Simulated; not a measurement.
# The cost of calculations on CH3F2Si

CH3F2Si has 7 atoms, and is taken here with a charge of −1 and with spin multiplicity 1. A run at the CCSD(T)/def2-TZVPPD level (216 basis functions) finished in 93 s, on 2 threads of an Arm Neoverse V2.

Neighbour distances include: Si–F 1.69 Å, Si–C 1.93 Å, C–F 1.43 Å, Si–H 1.54 Å. Single points, run with an electronic-structure code. Settings: def2-TZVPPD (216 functions). Each run used 2 threads of an Arm Neoverse V2.

| Method | Energy (hartree) | Correlation energy (hartree) | HOMO–LUMO gap (eV) | Wall time | Notes |
| --- | --- | --- | --- | --- | --- |
| PBE-D4 | −528.87612 | – | – | 1.9 s |  |
| r²SCAN-D4 | −529.12751 | – | – | 3.9 s |  |
| B3LYP-D4 | −529.29835 | – | – | 3.3 s |  |
| PBE0-D4 | −528.90218 | – | 4.35 | 2.9 s |  |
| ωB97M-V | −529.17285 | – | – | 9.5 s |  |
| CCSD(T) | −528.43374 | −0.86536 | – | 93 s | 8 frozen orbitals |

On like hardware and at like settings, r²SCAN-D4 took about 2.1 times as long as PBE-D4, ωB97M-V about 5.1 times and CCSD(T) about 50 times.

The CCSD(T) run was launched with `dft run in.yaml --threads 2 --pin off --events-out ev --progress --plain --max-ram 4352MiB`.

Times are wall-clock times, each measured once on a shared host, where other jobs can slow it. The program was a development build of December 2026, and later builds may differ in speed. Unless noted, its times include a search for a lower state from other starts. The results hold for the settings shown, and need not be converged.
